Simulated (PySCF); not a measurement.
How long does PBE0 take for C11H16?

C11H16 (SMILES C#CC(CC)CC(C#C)CC) has 27 atoms, and is taken here as neutral and with spin multiplicity 1. An NMR calculation at the PBE0/pcSseg-1 level (267 basis functions) took 73 s in PySCF, on 1 thread of an Intel Xeon Platinum 8375C (Ice Lake). Every run below took under five minutes.

Neighbour distances: C–C 1.20 to 1.54 Å, C–H 1.05 to 1.10 Å. NMR calculations, run with PySCF 2.14.0 (with in-house routines). Settings: density fitting. Hardware for each run: 1 thread of an Intel Xeon Platinum 8375C (Ice Lake).

Method  Basis                     Mean C shielding (ppm)  Mean H shielding (ppm)  HOMO–LUMO gap (eV)  Wall time
B97-D   def2-SVP (234 functions)  147.0                   30.36                   6.59                96 s
PBE0    pcSseg-1 (267 functions)  137.6                   30.10                   8.65                73 s

No ratio is drawn from the two times, since the runs differ in settings.

Times are wall-clock times, each measured once on a host shared with other jobs, which makes it rough. The results hold for the settings shown, and need not be converged.
